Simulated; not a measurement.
# The cost of calculations on C6H11Cl

C6H11Cl has 18 atoms, and is taken here with a charge of +1 and with spin multiplicity 2. A run at the CCSD(T)/def2-TZVPP level (382 basis functions) needed 3.4 min, on one NVIDIA H100 GPU and 2 threads of an AMD EPYC 7R13 (Zen 3). Every run below took under five minutes.

Neighbour distances: C–Cl 1.81 Å, C–C 1.52 Å, C–H 1.09 to 1.10 Å. Single points, computed with an electronic-structure code. Settings: unrestricted. Each one ran with one NVIDIA H100 GPU and 2 threads of an AMD EPYC 7R13 (Zen 3).

| Method | Basis | Energy (hartree) | Correlation energy (hartree) | Wall time | Notes |
| --- | --- | --- | --- | --- | --- |
| PBE-D4 | def2-TZVPP (382 functions) | −694.72257 | – | 21 s |  |
| r²SCAN-D4 | def2-TZVPP (382 functions) | −695.04799 | – | 24 s |  |
| B3LYP-D4 | def2-TZVPP (382 functions) | −695.25641 | – | 25 s |  |
| PBE0-D4 | def2-TZVPP (382 functions) | −694.78482 | – | 21 s |  |
| ωB97M-V | def2-TZVPP (382 functions) | −695.04968 | – | 23 s |  |
| B2PLYP | def2-TZVPP (382 functions) | −694.84238 | – | 22 s | 11 frozen orbitals |
| MP2 | def2-QZVPP (742 functions) | −694.15389 | −1.25919 | 54 s | 11 frozen orbitals |
| CCSD(T) | def2-TZVPP (382 functions) | −694.18585 | −1.31446 | 3.4 min | 11 frozen orbitals |

No ratio to PBE-D4/def2-TZVPP is drawn for the higher levels, because of different settings or searches for a lower state.

The CCSD(T)/def2-TZVPP run was launched with `dft run in.yaml --threads 2 --pin off --events-out ev --progress --plain --max-ram 32768MiB --backend cuda --devices 0, --max-vram 18GiB`.

Times are wall-clock times, each measured once on a host shared with other jobs, which makes it rough. Other jobs may have used the GPU too. The program was a development build of December 2026, and later builds may differ in speed. Unless noted, its times include a search for a lower state from other starts. Results belong to these settings; their convergence is not shown here.
